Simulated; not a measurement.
How long does CCSD(T) take for C2H5In?

C2H5In has 8 atoms, and is taken here with a charge of −1 and with spin multiplicity 2. A run at the CCSD(T)/def2-SVPD level (112 basis functions) took 91 s, on 2 threads of an Intel Xeon at 2.5 GHz (Skylake/Cascade Lake). Every run below took under five minutes.

Neighbour distances: C–C 1.38 Å, In–H 1.90 Å, C–H 1.09 Å. No bond of normal length joins C2H4 and InH, which come within 2.76 Å. Single points, computed with an electronic-structure code. Settings: unrestricted; core potential. Hardware for each run: 2 threads of an Intel Xeon at 2.5 GHz (Skylake/Cascade Lake).

Method   Basis                        Energy (hartree)  Correlation energy (hartree)  Wall time  Notes
PBE0     def2-TZVPD (175 functions)   −269.24366        –                             20 s       also forces
MP2      def2-TZVPPD (215 functions)  −268.47001        −0.64828                      71 s       6 frozen orbitals
CCSD(T)  def2-SVPD (112 functions)    −268.18823        −0.45962                      91 s       6 frozen orbitals

No ratio to PBE0/def2-TZVPD is drawn for MP2/def2-TZVPPD or CCSD(T)/def2-SVPD, since the runs differ in settings. The highest filled level lies above zero in at least one run, where the extra charge is then held only by the finite basis.

The CCSD(T)/def2-SVPD run was launched with:
    dft run input.yaml --threads 2 --pin off --max-ram 4350MiB --events-out events.jsonl --progress --plain --runs-dir runs

Times are wall-clock times, each measured once on a host shared with other jobs, which makes it rough. The program was a development build of December 2026, and later builds may differ in speed. Unless noted, its times include a search for a lower state from other starts. Results belong to these settings; their convergence is not shown here.
